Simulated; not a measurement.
How long does LC-ωPBE take for C6H4Se4?

C6H4Se4 has 14 atoms, and is taken here with a charge of +1 and with spin multiplicity 2. A run at the LC-ωPBE/aug-cc-pVTZ level (604 basis functions) finished in 11 s, on one NVIDIA H100 GPU and 4 threads of an AMD EPYC 7R13 (Zen 3).

Neighbour distances: C–Se 1.88 to 1.90 Å, C–C 1.33 to 1.34 Å, C–H 1.08 Å. Single points, computed with an electronic-structure code. Each run used one NVIDIA H100 GPU and 4 threads of an AMD EPYC 7R13 (Zen 3).

Method   Basis                         Energy (hartree)  Wall time  Notes
SVWN5    cc-pVTZ (408 functions)       −9821.52572       7.0 s      unrestricted; also forces
wPBEh    ANO-RCC-VTZP (408 functions)  −9949.12890       2.4 min    restricted open-shell; no search from other starts
LC-ωPBE  aug-cc-pVTZ (604 functions)   −9923.66863       11 s       unrestricted; density fitting; scalar-relativistic; also forces

No ratio to SVWN5/cc-pVTZ is drawn for LC-ωPBE/aug-cc-pVTZ, since the runs differ in settings.

The LC-ωPBE/aug-cc-pVTZ run was launched with:
    dft run in.yaml --threads 4 --pin off --events-out ev --progress --plain --max-ram 46080MiB --backend cuda --devices 0, --max-vram 37GiB

Each time is the wall time of a single run on a shared host, where other jobs can slow it. Other jobs may have used the GPU too. The times of the program are those of a development build of December 2026. Unless noted, its times include a search for a lower state from other starts. Results belong to these settings; their convergence is not shown here.
